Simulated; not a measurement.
# SnSiH2O2 at 2 levels of theory: results, times and hardware

SnSiH2O2 has 6 atoms, and is taken here as neutral and with spin multiplicity 1. A run at the r²SCAN-D4/def2-SVP level (82 basis functions) needed 1.4 s, on 2 threads of an Intel Xeon Platinum 8259CL (Cascade Lake). Every run below took under ten seconds.

Neighbour distances: Si–O 1.49 to 1.50 Å, Sn–H 1.83 Å. No bond of normal length joins SiO2 and SnH2, which come within 2.71 Å. Single points, computed with an electronic-structure code. Hardware for each run: 2 threads of an Intel Xeon Platinum 8259CL (Cascade Lake).

| Method | Basis | Energy (hartree) | HOMO–LUMO gap (eV) | Wall time | Notes |
| --- | --- | --- | --- | --- | --- |
| r²SCAN-D4 | def2-SVP (82 functions) | −655.16834 | 1.28 | 1.4 s | no search from other starts; core potential |
| HF | STO-3G (48 functions) | −6397.53284 | – | 0.67 s |  |

No cost ratio is given, since the runs differ in settings.

The r²SCAN-D4/def2-SVP run was launched with `dft run input.yaml --threads 2 --pin off --max-ram 4350MiB --events-out events.jsonl --progress --plain --runs-dir runs`.

Each time is the wall time of a single run on a shared host, where other jobs can slow it. The program was a development build of December 2026, and later builds may differ in speed. Unless noted, its times include a search for a lower state from other starts. The results hold for the settings shown, and need not be converged.
